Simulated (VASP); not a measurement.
# C35Sb: results and run times by method

The system is a supercell of composition C35Sb with a charge of +1 per cell. A run at the r²SCAN level (36 atoms, 3×3×3 k mesh) needed 26 min in VASP, with 1 MPI rank on an AMD EPYC 7R13 (Zen 3).

Cell: 36 atoms, edges of 7.410, 7.410 and 6.790 Å, angles of 90°, 90° and 120°, 8.97 Å³ per atom. Single points with forces, stress and field gradients, computed with VASP 6.6.1. Settings: a 3×3×3 k mesh; no spin polarisation.
- PBE (plane waves to 520 eV with PAW (C, Sb)): 4.3 min with 1 MPI rank on an AMD EPYC 9R14 (Zen 4); no gap, largest force 51.812 eV/Å
- r²SCAN (plane waves to 580 eV with PAW (C, Sb)): 26 min with 1 MPI rank on an AMD EPYC 7R13 (Zen 3); no gap, largest force 52.560 eV/Å

No ratio is drawn from the two times, since the runs differ in hardware and settings. The forces show that the atoms are well away from equilibrium. The time of r²SCAN includes a first step with PBE, which took 6.2 min.

Each step of the r²SCAN run was launched with `mpirun -np 1 vasp_std > vasp.out`.

Times are wall-clock times, each measured once on a host shared with other jobs, which makes it rough. Results belong to these settings; their convergence is not shown here.
